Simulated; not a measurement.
# B8P8 at 3 levels of theory: results, times and hardware

B8P8 has 16 atoms, and is taken here with a charge of +1 and with spin multiplicity 2. A run at the PBE0-D4/def2-SVP level (256 basis functions) needed 2.2 min, on 4 threads of an Arm Neoverse V1.

Neighbour distances: B–P 1.89 to 1.97 Å, B–B 2.01 Å. Single points, run with an electronic-structure code. Settings: def2-SVP (256 functions); unrestricted; no search from other starts. Each one ran with 4 threads of an Arm Neoverse V1.

| Method | Energy (hartree) | Wall time | Notes |
| --- | --- | --- | --- |
| PBE-D4 | −2926.99067 | 52 s | started from an earlier run |
| PBE0-D4 | −2927.22316 | 2.2 min |  |

No cost ratio is given, since the runs differ in settings.

The starting geometry is the same as above. Geometry optimisation, computed with an electronic-structure code. Settings: def2-SVP (256 functions); unrestricted; no search from other starts. r²SCAN-D4 took 1.8 min on 4 threads of an Arm Neoverse V1. Result: energy −2928.17107 hartree.

The PBE0-D4 run was launched with `dft run in.yaml --threads 4 --pin off --events-out ev --progress --plain --max-ram 6963MiB`.

Each time is the wall time of a single run on a shared host, where other jobs can slow it. The times of the program are those of a development build of December 2026. Results belong to these settings; their convergence is not shown here.
